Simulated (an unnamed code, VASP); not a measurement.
# How long does HSE06 take for Li16Nb16O48F?

The system is a supercell of composition Li16Nb16O48F with a charge of +1 per cell. A run at the HSE06 level (81 atoms, 1×1×1 k mesh) took 2.2 min in the unnamed code, on 8 threads of an Intel Xeon 6975P-C (Granite Rapids), building on an earlier run.

Cell: 81 atoms, edges of 11.101 Å, angles of 55.7°, 10.76 Å³ per atom. Single points with forces, run with the unnamed code. Settings: a 1×1×1 k mesh; spin-polarised; total moment held. Each run used 8 threads of an Intel Xeon 6975P-C (Granite Rapids).
- PBE (plane waves to 420 eV with PAW (an earlier set); started from an earlier run): 3.9 s; gap 0.59 eV, largest force 0.030 eV/Å, net moment 2.00 μB
- r²SCAN (plane waves to 500 eV with PAW (an earlier set)): 18 s; gap 1.16 eV, largest force 0.548 eV/Å, net moment 2.00 μB
- HSE06 (plane waves to 420 eV with PAW (an earlier set); started from an earlier run; also populations, field gradients and analysis of states): 2.2 min; gap 2.30 eV, largest force 1.157 eV/Å, net moment 2.00 μB

No ratio to PBE is drawn for r²SCAN or HSE06, since the runs differ in settings. The gap is 1.71 eV wider with HSE06 than with PBE.

Cell: 81 atoms, edges of 11.101 Å, angles of 55.7°, 10.76 Å³ per atom. Its atoms' positions may differ from those above. Single point with forces and stress, computed with VASP 6.6.1. Settings: plane waves to 720 eV with PAW (F, Li_sv, Nb_sv, O); a 1×1×1 k mesh; no spin polarisation. r²SCAN result: largest force 0.142 eV/Å.

The HSE06 run was launched with `dft run input.yaml --threads 8 --pin off --max-ram 18841MiB --backend cpu --events-out ev --progress --plain --runs-dir out`.

Times are wall-clock times, each measured once on a host shared with other jobs, which makes it rough. The unnamed code was a development build of December 2026, and later builds may differ in speed. With spin, its times can include a search for a lower state. Gaps lie between the cell's highest filled and lowest empty level on the k mesh. The 1×1×1 mesh is coarse, and a denser one would cost more. The results hold for the settings shown, and need not be converged.
